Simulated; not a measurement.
# What LDA and CCSD(T) cost for CH4BrFSi

CH4BrFSi (SMILES C[SiH](F)Br) has 8 atoms, and is taken here as neutral and with spin multiplicity 1. A run at the CCSD(T)/def2-TZVPP level (208 basis functions) finished in 61 s, on 4 threads of an Intel Xeon Platinum 8259CL (Cascade Lake). Every run below took under five minutes.

Neighbour distances include: Si–Br 2.21 Å, Si–F 1.59 Å, Si–C 1.84 Å, Si–H 1.48 Å. Single points, computed with an electronic-structure code. Hardware for each run: 4 threads of an Intel Xeon Platinum 8259CL (Cascade Lake).

| Method | Basis | Energy (hartree) | Correlation energy (hartree) | HOMO–LUMO gap (eV) | Dipole (D) | Wall time | Notes |
| --- | --- | --- | --- | --- | --- | --- | --- |
| LDA | def2-TZVPP (208 functions) | −2998.46146 | – | 6.67 | – | 1.2 s |  |
| revPBE-D4 | def2-TZVPP (208 functions) | −3003.88795 | – | 6.86 | – | 1.6 s |  |
| B97M-V | def2-TZVPP (208 functions) | −3003.63524 | – | 7.55 | – | 5.5 s |  |
| r²SCAN-D4 | def2-TZVPP (208 functions) | −3004.10154 | – | 7.55 | 2.11 | 3.4 s | also forces |
| HF | cc-pVTZ-DK (193 functions) | −3033.92206 | – | – | – | 1.7 s | no search from other starts |
| HSE06-D4 | def2-TZVPP (208 functions) | −3003.63607 | – | 8.22 | – | 2.9 s |  |
| LC-ωPBE | def2-TZVPP (208 functions) | −3003.68359 | – | 13.94 | – | 2.4 s |  |
| PBE0-D4 | def2-TZVPP (208 functions) | −3003.64516 | – | 9.00 | – | 2.6 s |  |
| PBE-QIDH | def2-TZVPP (208 functions) | −3003.23368 | – | – | – | 4.1 s | 16 frozen orbitals |
| MP2 | def2-QZVPP (393 functions) | −3002.44551 | −1.18620 | – | – | 14 s | 16 frozen orbitals |
| RPA@PBE | def2-TZVPP (208 functions) | −3002.43814 | −1.29746 | – | – | 3.2 s | 16 frozen orbitals |
| CCSD(T) | def2-TZVPP (208 functions) | −3002.07275 | −0.87892 | – | – | 61 s | 16 frozen orbitals |

On like hardware and at like settings, PBE-QIDH/def2-TZVPP took about 3.4 times as long as LDA/def2-TZVPP, RPA@PBE/def2-TZVPP about 2.7 times and CCSD(T)/def2-TZVPP about 50 times. No ratio to LDA/def2-TZVPP is drawn for r²SCAN-D4/def2-TZVPP or MP2/def2-QZVPP, since the runs differ in settings.

The CCSD(T)/def2-TZVPP run was launched with `dft run in.yaml --threads 4 --pin off --events-out ev --progress --plain --max-ram 10444MiB`.

Times are wall-clock times, each measured once on a shared host, where other jobs can slow it. The times of the program are those of a development build of December 2026. Unless noted, its times include a search for a lower state from other starts. The results hold for the settings shown, and need not be converged.
